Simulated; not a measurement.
# B3N3H5SBr: results and run times by method

B3N3H5SBr (SMILES SN1BNB(Br)NB1) has 13 atoms, and is taken here as neutral and with spin multiplicity 1. A run at the CCSD(T)/def2-SVP level (159 basis functions) needed 2.8 min, on 2 threads of an Intel Xeon at 2.5 GHz (Skylake/Cascade Lake).

Neighbour distances include: B–Br 1.94 Å, N–S 1.73 Å, B–N 1.42 to 1.44 Å, S–H 1.35 Å. Single points, computed with an electronic-structure code. Each one ran with 2 threads of an Intel Xeon at 2.5 GHz (Skylake/Cascade Lake).

| Method | Basis | Energy (hartree) | Correlation energy (hartree) | Wall time | Notes |
| --- | --- | --- | --- | --- | --- |
| MP2 | def2-TZVPP (346 functions) | −3211.98941 | −1.34151 | 47 s | 20 frozen orbitals |
| CCSD(T) | def2-SVP (159 functions) | −3211.10225 | −1.17590 | 2.8 min | 20 frozen orbitals |

No cost ratio is given, since the runs differ in settings.

Another geometry was used too. Neighbour distances include: B–Br 1.89 Å, N–S 1.74 Å, B–N 1.41 to 1.42 Å, S–H 1.34 Å. Single point, run with an electronic-structure code. Settings: def2-SVP (159 functions); no search from other starts. r²SCAN-D4 took 6.0 s on 2 threads of an Intel Xeon at 2.5 GHz (Skylake/Cascade Lake). Result: energy −3213.64774 hartree, HOMO–LUMO gap 5.37 eV.

The CCSD(T)/def2-SVP run was launched with `dft run input.yaml --threads 2 --pin off --max-ram 5220MiB --events-out events.jsonl --progress --plain --runs-dir runs`.

Times are wall-clock times, each measured once on a shared host, where other jobs can slow it. The program was a development build of December 2026, and later builds may differ in speed. Unless noted, its times include a search for a lower state from other starts. Results belong to these settings; their convergence is not shown here.
